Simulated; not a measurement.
# What LDA and CCSD(T) cost for AlB2SiH7O2

AlB2SiH7O2 has 13 atoms, and is taken here as neutral and with spin multiplicity 1. A run at the CCSD(T)/def2-TZVPP level (306 basis functions) finished in 16 min, on 4 threads of an Arm Neoverse V2.

Neighbour distances include: Si–O 1.62 Å, B–Si 1.88 Å, Al–B 2.11 Å, B–B 1.64 Å. Single points, run with an electronic-structure code. Each run used 4 threads of an Arm Neoverse V2.

| Method | Basis | Energy (hartree) | Correlation energy (hartree) | HOMO–LUMO gap (eV) | Dipole (D) | Wall time | Notes |
| --- | --- | --- | --- | --- | --- | --- | --- |
| LDA | def2-TZVPP (306 functions) | −732.54938 | – | 3.15 | – | 1.7 s |  |
| revPBE-D4 | def2-TZVPP (306 functions) | −736.28892 | – | 3.34 | – | 2.9 s |  |
| B97M-V | def2-TZVPP (306 functions) | −736.29454 | – | 3.76 | – | 13 s |  |
| r²SCAN-D4 | def2-TZVPP (306 functions) | −736.28017 | – | 3.73 | 2.79 | 7.5 s | also forces |
| BHLYP-D4 | def2-TZVPP (306 functions) | −736.34724 | – | 6.88 | – | 4.8 s |  |
| HSE06-D4 | def2-TZVPP (306 functions) | −735.95065 | – | 4.35 | – | 4.8 s |  |
| PBE0-D4 | def2-TZVPP (306 functions) | −735.97487 | – | 5.11 | – | 4.4 s |  |
| B2PLYP | def2-TZVPP (306 functions) | −736.04289 | – | – | – | 9.0 s | 14 frozen orbitals |
| MP2 | def2-QZVPP (578 functions) | −735.16381 | −0.97829 | – | – | 36 s | 14 frozen orbitals |
| RPA@PBE | def2-TZVPP (306 functions) | −735.60869 | −1.52247 | – | – | 8.5 s | 14 frozen orbitals |
| CCSD(T) | def2-TZVPP (306 functions) | −735.15513 | −0.99549 | – | – | 16 min | 14 frozen orbitals |

On like hardware and at like settings, B2PLYP/def2-TZVPP took about 5.3 times as long as LDA/def2-TZVPP, RPA@PBE/def2-TZVPP about 5.0 times and CCSD(T)/def2-TZVPP about 550 times. No ratio to LDA/def2-TZVPP is drawn for r²SCAN-D4/def2-TZVPP or MP2/def2-QZVPP, since the runs differ in settings.

The CCSD(T)/def2-TZVPP run was launched with `dft run in.yaml --threads 4 --pin off --events-out ev --progress --plain --max-ram 10444MiB`.

Times are wall-clock times, each measured once on a host shared with other jobs, which makes it rough. The times of the program are those of a development build of December 2026. Unless noted, its times include a search for a lower state from other starts. Results belong to these settings; their convergence is not shown here.
